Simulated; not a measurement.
# C5H4ClNSi: results and run times by method

C5H4ClNSi (SMILES N#C[Si]1(Cl)C=CC=C1) has 12 atoms, and is taken here as neutral and with spin multiplicity 1. A run at the CCSD(T)/def2-SVP level (140 basis functions) finished in 70 s, on 2 threads of an Intel Xeon at 2.5 GHz (Skylake/Cascade Lake). Every run below took under five minutes.

Neighbour distances include: Si–Cl 2.07 Å, Si–C 1.86 Å, C–N 1.16 Å, C–C 1.35 to 1.49 Å. Single points, computed with an electronic-structure code. Hardware for each run: 2 threads of an Intel Xeon at 2.5 GHz (Skylake/Cascade Lake).

| Method | Basis | Energy (hartree) | Correlation energy (hartree) | Wall time | Notes |
| --- | --- | --- | --- | --- | --- |
| MP2 | def2-TZVPP (326 functions) | −995.94917 | −1.25319 | 44 s | 16 frozen orbitals |
| CCSD(T) | def2-SVP (140 functions) | −995.25654 | −1.10286 | 70 s | 16 frozen orbitals |

No ratio is drawn from the two times, since the runs differ in settings.

Another geometry was used too. Neighbour distances include: Si–Cl 2.02 Å, Si–C 1.87 to 1.89 Å, C–N 1.14 Å, C–C 1.34 to 1.46 Å. Single point, run with an electronic-structure code. Settings: def2-SVP (140 functions); no search from other starts. r²SCAN-D4 took 8.5 s on 2 threads of an Intel Xeon at 2.5 GHz (Skylake/Cascade Lake). Result: energy −996.77158 hartree, HOMO–LUMO gap 3.27 eV.

The CCSD(T)/def2-SVP run was launched with `dft run input.yaml --threads 2 --pin off --max-ram 5220MiB --events-out events.jsonl --progress --plain --runs-dir runs`.

Times are wall-clock times, each measured once on a host shared with other jobs, which makes it rough. The program was a development build of December 2026, and later builds may differ in speed. Unless noted, its times include a search for a lower state from other starts. Results belong to these settings; their convergence is not shown here.
